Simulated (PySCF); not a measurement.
# Timings for AlHSClF: PBE, B2PLYP and more

AlHSClF (SMILES [F][Al]([SH])[Cl]) has 5 atoms, and is taken here as neutral and with spin multiplicity 3, which need not be its ground state. A run at the B2PLYP/6-311+G** level (118 basis functions) finished in 31 s in PySCF, on 1 thread of an Intel Xeon 6975P-C (Granite Rapids). Every run below took under five minutes.

Neighbour distances: Al–Cl 2.08 Å, Al–S 2.16 Å, Al–F 1.64 Å, S–H 1.35 Å. Single points, run with PySCF 2.14.0. Settings: unrestricted. Hardware for each run: 1 thread of an Intel Xeon 6975P-C (Granite Rapids).

| Method | Basis | Energy (hartree) | Dipole (D) | Wall time | Notes |
| --- | --- | --- | --- | --- | --- |
| BLYP | 6-311+G** (118 functions) | −1201.31564 | 3.84 | 29 s |  |
| PBE | 6-311+G** (118 functions) | −1200.72824 | 4.02 | 29 s |  |
| M06-L | 6-311+G** (118 functions) | −1201.27045 | 4.84 | 62 s |  |
| TPSS | 6-311+G** (118 functions) | −1201.38101 | 4.34 | 62 s |  |
| HF | 3-21G (50 functions) | −1192.91155 | 6.09 | 0.66 s |  |
| B3LYP | 6-311+G** (118 functions) | −1201.36587 | 4.68 | 32 s |  |
| CAM-B3LYP | 6-311+G** (118 functions) | −1201.31565 | 5.40 | 45 s |  |
| PBE0 | 6-311+G** (118 functions) | −1200.80842 | 5.17 | 32 s |  |
| B2PLYP | 6-311+G** (118 functions) | −1200.83730 | – | 31 s | 16 frozen orbitals |

On like hardware and at like settings, TPSS/6-311+G** took about 2.1 times as long as PBE/6-311+G**, PBE0/6-311+G** about 1.1 times and B2PLYP/6-311+G** about as long.

The B2PLYP/6-311+G** run was launched with `OMP_NUM_THREADS=1 python input.py`.

Times are wall-clock times, each measured once on a host shared with other jobs, which makes it rough. Results belong to these settings; their convergence is not shown here.
